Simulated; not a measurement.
# How long does CCSD(T) take for C3H4FNO?

C3H4FNO (SMILES N#CC(F)CO) has 10 atoms, and is taken here as neutral and with spin multiplicity 1. A run at the CCSD(T)/def2-TZVPP level (242 basis functions) needed 3.1 min, on 4 threads of an Arm Neoverse V2. Every run below took under five minutes.

Neighbour distances include: C–F 1.38 Å, C–O 1.40 Å, C–N 1.15 Å, C–C 1.46 to 1.52 Å. Single points, computed with an electronic-structure code. Each run used 4 threads of an Arm Neoverse V2.

| Method | Basis | Energy (hartree) | Correlation energy (hartree) | HOMO–LUMO gap (eV) | Dipole (D) | Wall time | Notes |
| --- | --- | --- | --- | --- | --- | --- | --- |
| PBE-D4 | def2-TZVPP (242 functions) | −346.27344 | – | 5.59 | 2.47 | 1.8 s | also forces |
| r²SCAN-D4 | def2-TZVPP (242 functions) | −346.47605 | – | 6.22 | 2.51 | 3.6 s | also forces |
| PBE0-D4 | def2-TZVPP (242 functions) | −346.27861 | – | 8.38 | – | 2.0 s |  |
| ωB97M-V | def2-TZVPP (242 functions) | −346.54745 | – | 12.94 | 2.38 | 8.0 s | also forces |
| ωB97X-V | def2-TZVPP (242 functions) | −346.54390 | – | 13.18 | – | 5.5 s |  |
| B2PLYP | def2-TZVPP (242 functions) | −346.41328 | – | – | – | 4.1 s | 6 frozen orbitals |
| MP2 | def2-QZVPP (462 functions) | −346.05756 | −1.24223 | – | – | 22 s | 6 frozen orbitals |
| CCSD(T) | def2-TZVPP (242 functions) | −346.02253 | −1.22199 | – | – | 3.1 min | 6 frozen orbitals |

At the same numerical settings on the same kind of machine, r²SCAN-D4/def2-TZVPP took about 2.0 times as long as PBE-D4/def2-TZVPP, and ωB97M-V/def2-TZVPP about 4.5 times. No ratio to PBE-D4/def2-TZVPP is drawn for the other higher levels, since the runs differ in settings.

The CCSD(T)/def2-TZVPP run was launched with `dft run in.yaml --threads 4 --pin off --events-out ev --progress --plain --max-ram 10444MiB`.

Each time is the wall time of a single run on a host shared with other jobs, which makes it rough. The times of the program are those of a development build of December 2026. Unless noted, its times include a search for a lower state from other starts. The results hold for the settings shown, and need not be converged.
